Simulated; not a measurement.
# InSi2H4Cl: results and run times by method

InSi2H4Cl (SMILES [SiH3][SiH-][In+][Cl]) has 8 atoms, and is taken here as neutral and with spin multiplicity 3, which need not be its ground state. A run at the r²SCAN-D4/def2-SVP level (100 basis functions) finished in 1.9 s, on 2 threads of an Intel Xeon 6975P-C (Granite Rapids).

Neighbour distances: In–Cl 2.44 Å, In–Si 3.05 Å, Si–Si 2.32 Å, Si–H 1.46 to 1.50 Å. Single points, run with an electronic-structure code. Settings: unrestricted. Each run used 2 threads of an Intel Xeon 6975P-C (Granite Rapids).

| Method | Basis | Energy (hartree) | Wall time | Notes |
| --- | --- | --- | --- | --- |
| r²SCAN-D4 | def2-SVP (100 functions) | −1231.37529 | 1.9 s | no search from other starts; core potential |
| HF | STO-3G (58 functions) | −6710.98823 | 0.62 s |  |

No ratio is drawn from the two times, since the runs differ in settings.

The r²SCAN-D4/def2-SVP run was launched with `dft run input.yaml --threads 2 --pin off --max-ram 4350MiB --events-out events.jsonl --progress --plain --runs-dir runs`.

Times are wall-clock times, each measured once on a host shared with other jobs, which makes it rough. The program was a development build of December 2026, and later builds may differ in speed. Unless noted, its times include a search for a lower state from other starts. Results belong to these settings; their convergence is not shown here.
